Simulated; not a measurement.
# SnGeSiH4: results and run times by method

SnGeSiH4 (SMILES [SiH2][GeH]=[SnH+]) has 7 atoms, and is taken here with a charge of +1 and with spin multiplicity 2. A run at the r²SCAN-D4/def2-SVP level (96 basis functions) needed 2.2 s, on 2 threads of an Intel Xeon 6975P-C (Granite Rapids). Every run below took under ten seconds.

Neighbour distances include: Sn–Ge 2.89 Å, Ge–Si 2.37 Å, Sn–H 2.05 Å, Ge–H 1.69 Å. Single points, computed with an electronic-structure code. Settings: unrestricted. Each one ran with 2 threads of an Intel Xeon 6975P-C (Granite Rapids).
- r²SCAN-D4 (def2-SVP, 96 functions; no search from other starts; core potential): 2.2 s; energy −2582.49680 hartree
- HF (STO-3G, 58 functions): 6.3 s; energy −8302.61565 hartree

No ratio is drawn from the two times, since the runs differ in settings. ⟨S²⟩ of the unrestricted determinant reaches 1.64, against 0.75 for a pure spin state.

The r²SCAN-D4/def2-SVP run was launched with `dft run input.yaml --threads 2 --pin off --max-ram 4350MiB --events-out events.jsonl --progress --plain --runs-dir runs`.

Each time is the wall time of a single run on a host shared with other jobs, which makes it rough. The program was a development build of December 2026, and later builds may differ in speed. Unless noted, its times include a search for a lower state from other starts. The results hold for the settings shown, and need not be converged.
